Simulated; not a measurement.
# CH3FZn at 11 levels of theory: results, times and hardware

CH3FZn (SMILES F[CH2][ZnH]) has 6 atoms, and is taken here as neutral and with spin multiplicity 1. A run at the CCSD(T)/def2-TZVPP level (168 basis functions) took 19 s, on 2 threads of an Intel Xeon Platinum 8175M (Skylake).

Neighbour distances: Zn–C 1.97 Å, C–F 1.40 Å, Zn–H 1.54 Å, C–H 1.10 Å. Single points, computed with an electronic-structure code. Each run used 2 threads of an Intel Xeon Platinum 8175M (Skylake).

| Method | Basis | Energy (hartree) | Correlation energy (hartree) | HOMO–LUMO gap (eV) | Dipole (D) | Wall time | Notes |
| --- | --- | --- | --- | --- | --- | --- | --- |
| LDA | def2-TZVPP (168 functions) | −1915.25891 | – | 4.51 | – | 1.2 s |  |
| revPBE-D4 | def2-TZVPP (168 functions) | −1919.01504 | – | 4.59 | – | 1.9 s |  |
| B97M-V | def2-TZVPP (168 functions) | −1918.77660 | – | 4.98 | – | 8.5 s |  |
| r²SCAN-D4 | def2-TZVPP (168 functions) | −1919.08768 | – | 5.19 | 1.59 | 3.7 s | also forces |
| HSE06-D4 | def2-TZVPP (168 functions) | −1918.76688 | – | 5.86 | – | 3.0 s |  |
| PBE0-D4 | def2-TZVPP (168 functions) | −1918.77528 | – | 6.62 | – | 3.0 s |  |
| r²SCAN0-D4 | def2-TZVPP (168 functions) | −1919.02982 | – | 7.03 | – | 3.7 s |  |
| B2PLYP | def2-TZVPP (168 functions) | −1918.79647 | – | – | – | 6.0 s | 11 frozen orbitals |
| MP2 | def2-QZVPP (304 functions) | −1917.92633 | −1.01215 | – | – | 14 s | 11 frozen orbitals |
| RPA@PBE | def2-TZVPP (168 functions) | −1918.13318 | −1.32900 | – | – | 4.4 s | 11 frozen orbitals |
| CCSD(T) | def2-TZVPP (168 functions) | −1917.80516 | −0.93866 | – | – | 19 s | 11 frozen orbitals |

On like hardware and at like settings, B2PLYP/def2-TZVPP took about 4.8 times as long as LDA/def2-TZVPP, RPA@PBE/def2-TZVPP about 3.5 times and CCSD(T)/def2-TZVPP about 15 times. No ratio to LDA/def2-TZVPP is drawn for r²SCAN-D4/def2-TZVPP or MP2/def2-QZVPP, since the runs differ in settings.

The CCSD(T)/def2-TZVPP run was launched with `dft run in.yaml --threads 2 --pin off --events-out ev --progress --plain --max-ram 4352MiB`.

Each time is the wall time of a single run on a shared host, where other jobs can slow it. The program was a development build of December 2026, and later builds may differ in speed. Unless noted, its times include a search for a lower state from other starts. Results belong to these settings; their convergence is not shown here.
